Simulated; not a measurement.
# What r²SCAN and PBE0 cost for C3H2Al

C3H2Al (SMILES [C-]1=[C]2[CH2][Al]12) has 6 atoms, and is taken here with a charge of −1 and with spin multiplicity 3, which need not be its ground state. A run at the PBE0/def2-TZVPD level (172 basis functions) needed 13 s, on 1 thread of an Arm Neoverse V1. Every run below took under a minute.

Neighbour distances: Al–C 2.04 to 2.20 Å, C–C 1.28 to 1.42 Å, C–H 1.10 Å. Single point, run with an electronic-structure code. Settings: def2-TZVPD (172 functions); unrestricted. PBE0 took 13 s on 1 thread of an Arm Neoverse V1. Result: energy −357.59608 hartree.

Another geometry was used too. Neighbour distances: Al–C 2.11 to 2.24 Å, C–C 1.27 to 1.44 Å, C–H 1.11 Å. Single point, computed with an electronic-structure code. Settings: def2-SVPD (100 functions); unrestricted; no search from other starts. r²SCAN-D4 took 6.3 s on 1 thread of an Arm Neoverse V1. Result: energy −357.55101 hartree.

The PBE0/def2-TZVPD run was launched with `dft run input.yaml --threads 1 --pin off --max-ram 2610MiB --events-out events.jsonl --progress --plain --runs-dir runs`.

Each time is the wall time of a single run on a shared host, where other jobs can slow it. The times of the program are those of a development build of December 2026. Unless noted, its times include a search for a lower state from other starts. The results hold for the settings shown, and need not be converged.
